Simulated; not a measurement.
BeN: results and run times by method

BeN has 2 atoms, and is taken here as neutral and with spin multiplicity 4, which need not be its ground state. A run at the CCSD(T)/def2-QZVPP level (93 basis functions) needed 2.6 s, on 4 threads of an Arm Neoverse V2.

Neighbour distances: Be–N 1.61 Å. Single points, computed with an electronic-structure code.

Method    Basis                      Energy (hartree)  Correlation energy (hartree)  Dipole (D)  Wall time  Hardware                    Notes
PBE       cc-pVDZ (28 functions)     −69.22427         –                             –           0.66 s     1 thread, Arm Neoverse V2   unrestricted
r²SCAN    cc-pVDZ (28 functions)     −69.28793         –                             1.10        1.1 s      1 thread, Arm Neoverse V2   unrestricted; also forces
HF        cc-pVDZ (28 functions)     −68.99531         –                             –           0.12 s     1 thread, Arm Neoverse V2   unrestricted
B3LYP     cc-pVDZ (28 functions)     −69.33215         –                             –           0.42 s     1 thread, Arm Neoverse V2   unrestricted
r²SCANh   cc-pVDZ (28 functions)     −69.28666         –                             –           0.96 s     1 thread, Arm Neoverse V2   unrestricted
ωB97X-V   cc-pVDZ (28 functions)     −69.29928         –                             –           1.8 s      1 thread, Arm Neoverse V2   unrestricted
B2PLYP    cc-pVDZ (28 functions)     −69.25769         –                             –           0.51 s     1 thread, Arm Neoverse V2   2 frozen orbitals; unrestricted
RPA@PBE   cc-pVDZ (28 functions)     −69.21761         −0.23460                      –           1.4 s      1 thread, Arm Neoverse V2   2 frozen orbitals; unrestricted
CCSD(T)   cc-pVDZ (28 functions)     −69.13143         −0.13612                      –           0.87 s     1 thread, Arm Neoverse V2   2 frozen orbitals; unrestricted; also forces
CCSD(T)   def2-QZVPP (93 functions)  −69.19691         −0.18105                      –           2.6 s      4 threads, Arm Neoverse V2  2 frozen orbitals; unrestricted
BCCD(T)   cc-pVDZ (28 functions)     −69.13403         −0.13873                      –           0.81 s     1 thread, Arm Neoverse V2   no frozen orbitals; unrestricted
CCSDT     6-31G* (30 functions)      −69.12716         −0.14317                      –           11 s       1 thread, Arm Neoverse V2   2 frozen orbitals; restricted open-shell; also forces
CCSDT(Q)  cc-pVDZ (28 functions)     −69.13244         −0.13713                      –           2.7 s      1 thread, Arm Neoverse V2   2 frozen orbitals; unrestricted
full CI   cc-pVDZ (28 functions)     −69.13237         –                             –           2.1 min    1 thread, Arm Neoverse V2   2 frozen orbitals; restricted open-shell

No ratio to PBE/cc-pVDZ is drawn for the higher levels, because of different hardware or settings or searches for a lower state. CCSDT(Q)/cc-pVDZ lies 1.01 millihartree below CCSD(T)/cc-pVDZ.

The CCSD(T)/def2-QZVPP run was launched with:
    dft run in.yaml --threads 4 --pin off --events-out ev --progress --plain --max-ram 9574MiB

Each time is the wall time of a single run on a host shared with other jobs, which makes it rough. The times of the program are those of a development build of December 2026. Unless noted, its times include a search for a lower state from other starts. Results belong to these settings; their convergence is not shown here.
